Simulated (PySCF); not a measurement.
HgH3S3 at 2 levels of theory: results, times and hardware

HgH3S3 has 7 atoms, and is taken here with a charge of −1 and with spin multiplicity 1. A run at the TPSS level (101 basis functions) took 7.3 s in PySCF, on 2 threads of an Arm Neoverse V2, building on an earlier run. Every run below took under ten seconds.

Neighbour distances: Hg–S 2.50 Å, S–H 1.35 Å. Single points with forces, run with PySCF 2.14.0. Settings: Hg def2-SVP with ECP60, S def2-SVP, H def2-SVP (101 functions); density fitting; started from an earlier run. Each one ran with 2 threads of an Arm Neoverse V2.

Method  Energy (hartree)  HOMO–LUMO gap (eV)  Wall time
PBE     −1349.12028       3.45                4.3 s
TPSS    −1349.64132       3.66                7.3 s

No ratio is drawn from the two times, because of a start from an earlier run.

The TPSS run was launched with:
    OMP_NUM_THREADS=2 python run.py

Each time is the wall time of a single run on a shared host, where other jobs can slow it. Results belong to these settings; their convergence is not shown here.
